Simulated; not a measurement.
# Al24H2O37: results and run times by method

The system is a slab of composition Al24H2O37. A run at the HSE06-D3(BJ) level (63 atoms, 1×1×1 k mesh) needed 6.4 s, on one NVIDIA H100 GPU and 4 threads of an AMD EPYC 7R13 (Zen 3). Every run below took under a minute.

Cell: 63 atoms, edges of 9.518, 9.518 and 21.506 Å, angles of 90°, 90° and 120°. Single points, computed with an electronic-structure code. Settings: a 1×1×1 k mesh; no spin polarisation. Hardware for each run: one NVIDIA H100 GPU and 4 threads of an AMD EPYC 7R13 (Zen 3).
- PBE-D3(BJ) (plane waves to 420 eV with PAW; also forces): 2.6 s; gap 0.47 eV, largest force 6.618 eV/Å
- RPBE (plane waves to 420 eV with PAW; also forces): 2.7 s; gap 0.45 eV, largest force 6.301 eV/Å
- r²SCAN+rVV10 (plane waves to 500 eV with PAW; also forces): 10 s; gap 0.76 eV, largest force 7.296 eV/Å
- HSE06-D3(BJ) (plane waves to 420 eV with PAW): 6.4 s; gap 1.61 eV

No ratio to PBE-D3(BJ) is drawn for r²SCAN+rVV10 or HSE06-D3(BJ), since the runs differ in settings. From PBE-D3(BJ) to HSE06-D3(BJ) the gap goes from 0.47 to 1.61 eV. The forces show that the atoms are well away from equilibrium.

Each time is the wall time of a single run on a shared host, where other jobs can slow it. Other jobs may have used the GPU too. The program was a development build of December 2026, and later builds may differ in speed. Gaps lie between the cell's highest filled and lowest empty level on the k mesh. The 1×1×1 mesh is coarse, and a denser one would cost more. The results hold for the settings shown, and need not be converged.
